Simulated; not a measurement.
Li6H5: results and run times by method

Li6H5 has 11 atoms, and is taken here with a charge of +1 and with spin multiplicity 1. A run at the CCSD(T)/def2-TZVPP level (184 basis functions) finished in 20 s, on 4 threads of an Arm Neoverse V2, building on an earlier run. Every run below took under a minute.

Neighbour distances: Li–Li 2.47 to 2.86 Å, Li–H 1.81 to 1.98 Å. Single points, run with an electronic-structure code. Each run used 4 threads of an Arm Neoverse V2.

Method     Basis                       Energy (hartree)  Correlation energy (hartree)  HOMO–LUMO gap (eV)  Wall time  Notes
PBE-D4     def2-TZVP (114 functions)   −47.85658         –                             2.50                0.70 s     no search from other starts; started from an earlier run
r²SCAN-D4  def2-TZVP (114 functions)   −47.97794         –                             3.15                1.4 s      no search from other starts; started from an earlier run
PBE0-D4    def2-TZVP (114 functions)   −47.89174         –                             4.25                0.80 s
CCSD(T)    def2-TZVPP (184 functions)  −47.92003         −0.40805                      –                   20 s       no frozen orbitals; no search from other starts; started from an earlier run

No ratio to PBE-D4/def2-TZVP is drawn for r²SCAN-D4/def2-TZVP, PBE0-D4/def2-TZVP or CCSD(T)/def2-TZVPP, because of different settings or a start from an earlier run.

The CCSD(T)/def2-TZVPP run was launched with:
    dft run in.yaml --threads 4 --pin off --events-out ev --progress --plain --max-ram 3916MiB

Times are wall-clock times, each measured once on a shared host, where other jobs can slow it. The times of the program are those of a development build of December 2026. Unless noted, its times include a search for a lower state from other starts. The results hold for the settings shown, and need not be converged.
